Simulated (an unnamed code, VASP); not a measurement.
# Cd4Se2S2 at 3 levels of theory: results, times and hardware

The system is an interface cell of composition Cd4Se2S2. A run at the HSE06 level (8 atoms, 3×4×2 k mesh) took 6.6 s in the unnamed code, on one NVIDIA GB200 GPU and 8 threads of an Arm Neoverse V2.

Cell: 8 atoms, edges of 6.711, 4.124 and 7.476 Å, angles of 90°. Single points with forces, populations and analysis of states, computed with the unnamed code. Settings: a 3×4×2 k mesh; no spin polarisation. Hardware for each run: one NVIDIA GB200 GPU and 8 threads of an Arm Neoverse V2.

| Method | Basis | Gap (eV) | Largest force (eV/Å) | Wall time |
| --- | --- | --- | --- | --- |
| r²SCAN | PAW, 500 eV | 1.28 | 0.035 | 2.0 s |
| HSE06 | PAW, 420 eV | 1.77 | 0.024 | 6.6 s |

No ratio is drawn from the two times, since the runs differ in settings.

The cell is the same as above. Single points with forces and stress, computed with VASP 6.6.1. Settings: no spin polarisation. Hardware for each run: 1 MPI rank on an Intel Xeon Platinum 8259CL (Cascade Lake).

| Method | Basis | k mesh | Gap (eV) | Largest force (eV/Å) | Notes |
| --- | --- | --- | --- | --- | --- |
| PBEsol | PAW (Cd, S, Se), 400 eV | 4×6×4 | 0.67 | 0.009 |  |
| r²SCAN | PAW (Cd, S, Se), 440 eV | 3×4×2 | 1.27 | 0.040 | also fields on a grid |

r²SCAN includes a first step with PBE.

The HSE06 run was launched with `dft run in.yaml --threads 8 --pin off --max-ram 118750MiB --runs-dir r --events-out ev --progress --plain --backend cuda --devices 0, --max-vram 170GiB`.

Times are wall-clock times, each measured once on a shared host, where other jobs can slow it. Other jobs may have used the GPU too. The times of the unnamed code are those of a development build of December 2026. Gaps lie between the cell's highest filled and lowest empty level on the k mesh. The results hold for the settings shown, and need not be converged.
